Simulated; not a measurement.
# What r²SCAN50 and PBE0 cost for CH9GeNSi

CH9GeNSi has 13 atoms, and is taken here with a charge of −1 and with spin multiplicity 2. A run at the PBE0/def2-TZVPD level (252 basis functions) finished in 11 s, on 2 threads of an Intel Xeon 6975P-C (Granite Rapids).

Neighbour distances include: Ge–Si 2.39 Å, Si–N 1.73 Å, Si–C 1.87 Å, Ge–H 1.54 Å. Single point with forces, run with an electronic-structure code. Settings: aug-cc-pVTZ (408 functions); unrestricted; density fitting. r²SCAN50-D3(BJ) took 2.5 min on 4 threads of an AMD EPYC 7B13 (Zen 3). Result: energy −2464.73703 hartree.

Another geometry was used too. Neighbour distances include: Ge–Si 2.40 Å, Si–N 1.74 Å, Si–C 1.88 Å, Ge–H 1.54 Å. Single point, run with an electronic-structure code. Settings: def2-TZVPD (252 functions); unrestricted; no search from other starts. PBE0 took 11 s on 2 threads of an Intel Xeon 6975P-C (Granite Rapids). Result: energy −2464.31467 hartree.

The PBE0/def2-TZVPD run was launched with `dft run input.yaml --threads 2 --pin off --max-ram 5220MiB --events-out events.jsonl --progress --plain --runs-dir runs`.

Times are wall-clock times, each measured once on a host shared with other jobs, which makes it rough. The program was a development build of December 2026, and later builds may differ in speed. Unless noted, its times include a search for a lower state from other starts. Results belong to these settings; their convergence is not shown here.
